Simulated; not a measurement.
# Timings for BSiPH2F2: r²SCAN, MP2 and more

BSiPH2F2 (SMILES B=P[SiH](F)F) has 7 atoms, and is taken here as neutral and with spin multiplicity 1. A run at the MP2/def2-TZVPP level (205 basis functions) took 9.6 s, on 1 thread of an AMD EPYC 7R43 (Zen 3). Every run below took under a minute.

Neighbour distances include: Si–P 2.23 Å, Si–F 1.61 to 1.63 Å, B–P 1.72 Å, Si–H 1.48 Å. Single points, computed with an electronic-structure code. Each run used 1 thread of an AMD EPYC 7R43 (Zen 3).

| Method | Basis | Energy (hartree) | Correlation energy (hartree) | HOMO–LUMO gap (eV) | Dipole (D) | Wall time | Notes |
| --- | --- | --- | --- | --- | --- | --- | --- |
| PBE0 | def2-TZVPD (221 functions) | −856.32599 | – | 5.34 | 1.65 | 12 s | also forces |
| MP2 | def2-TZVPP (205 functions) | −855.47563 | −0.85617 | – | – | 9.6 s | 13 frozen orbitals |
| CCSD(T) | def2-SVP (88 functions) | −854.80904 | −0.70792 | – | – | 9.3 s | 13 frozen orbitals |

No ratio to PBE0/def2-TZVPD is drawn for MP2/def2-TZVPP or CCSD(T)/def2-SVP, since the runs differ in settings.

Another geometry was used too. Neighbour distances include: Si–P 2.20 Å, Si–F 1.59 to 1.60 Å, B–P 1.69 Å, Si–H 1.45 Å. Single point, run with an electronic-structure code. Settings: def2-SVP (88 functions); no search from other starts. r²SCAN-D4 took 2.1 s on 1 thread of an AMD EPYC 7R43 (Zen 3). Result: energy −856.13158 hartree, HOMO–LUMO gap 3.57 eV.

The MP2/def2-TZVPP run was launched with `dft run input.yaml --threads 1 --pin off --max-ram 2610MiB --events-out events.jsonl --progress --plain --runs-dir runs`.

Times are wall-clock times, each measured once on a shared host, where other jobs can slow it. The program was a development build of December 2026, and later builds may differ in speed. Unless noted, its times include a search for a lower state from other starts. The results hold for the settings shown, and need not be converged.
